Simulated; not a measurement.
# The cost of calculations on GaAlH3O2

GaAlH3O2 (SMILES [OH][AlH][OH+][Ga]) has 7 atoms, and is taken here with a charge of +1 and with spin multiplicity 1. A run at the CCSD(T)/def2-TZVP level (165 basis functions) needed 14 s, on 2 threads of an Intel Xeon 6975P-C (Granite Rapids). Every run below took under a minute.

Neighbour distances: Ga–O 2.13 Å, Al–O 1.68 to 1.82 Å, Al–H 1.56 Å, O–H 0.97 to 0.99 Å. Single points, computed with an electronic-structure code. Each one ran with 2 threads of an Intel Xeon 6975P-C (Granite Rapids).
- PBE0 (def2-TZVPD, 204 functions; also forces): 3.6 s; energy −2318.97412 hartree, HOMO–LUMO gap 6.74 eV
- CCSD(T) (def2-TZVP, 165 functions; 16 frozen orbitals): 14 s; energy −2317.41782 hartree, correlation energy −0.77546 hartree

No ratio is drawn from the two times, since the runs differ in settings.

Another geometry was used too. Neighbour distances: Ga–O 2.17 Å, Al–O 1.62 to 1.78 Å, Al–H 1.49 Å, O–H 0.95 to 0.97 Å. Single point, run with an electronic-structure code. Settings: def2-SVP (93 functions); no search from other starts. r²SCAN-D4 took 0.93 s on 2 threads of an Intel Xeon 6975P-C (Granite Rapids). Result: energy −2318.86743 hartree, HOMO–LUMO gap 4.79 eV.

The CCSD(T)/def2-TZVP run was launched with `dft run input.yaml --threads 2 --pin off --max-ram 4350MiB --events-out events.jsonl --progress --plain --runs-dir runs`.

Each time is the wall time of a single run on a host shared with other jobs, which makes it rough. The times of the program are those of a development build of December 2026. Unless noted, its times include a search for a lower state from other starts. Results belong to these settings; their convergence is not shown here.
